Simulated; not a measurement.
# How long does HSE06 take for Cs7CaSn8I24?

The system is a supercell of composition Cs7CaSn8I24 with a charge of +1 per cell. A run at the HSE06 level (40 atoms, 1×1×1 shifted k mesh) needed 30 s, on one NVIDIA GB200 GPU and 8 threads of an Arm Neoverse V2.

Cell: 40 atoms, edges of 12.314 Å, angles of 90°, 46.69 Å³ per atom. Single point with forces, populations and analysis of states, computed with an electronic-structure code. Settings: plane waves to 420 eV with PAW; a 1×1×1 shifted k mesh; no spin polarisation; symmetry off. HSE06 took 30 s on one NVIDIA GB200 GPU and 8 threads of an Arm Neoverse V2. Result: gap 2.66 eV, largest force 0.106 eV/Å.

Starting cell: 40 atoms, edges of 12.314 Å, angles of 90°, 46.69 Å³ per atom. Its atoms' positions may differ from those above. Relaxation of the atoms, run with an electronic-structure code. Further output: populations. Settings: plane waves to 420 eV with PAW; a 1×1×1 shifted k mesh; no spin polarisation; symmetry off. PBEsol took 20 s on one NVIDIA GB200 GPU and 8 threads of an Arm Neoverse V2. Result: gap 2.06 eV.

The HSE06 run was launched with `dft run in.yaml --threads 8 --pin off --max-ram 118750MiB --runs-dir r --events-out ev --progress --plain --backend cuda --devices 0, --max-vram 170GiB`.

Each time is the wall time of a single run on a host shared with other jobs, which makes it rough. Other jobs may have used the GPU too. The program was a development build of December 2026, and later builds may differ in speed. Gaps lie between the cell's highest filled and lowest empty level on the k mesh. Results belong to these settings; their convergence is not shown here.
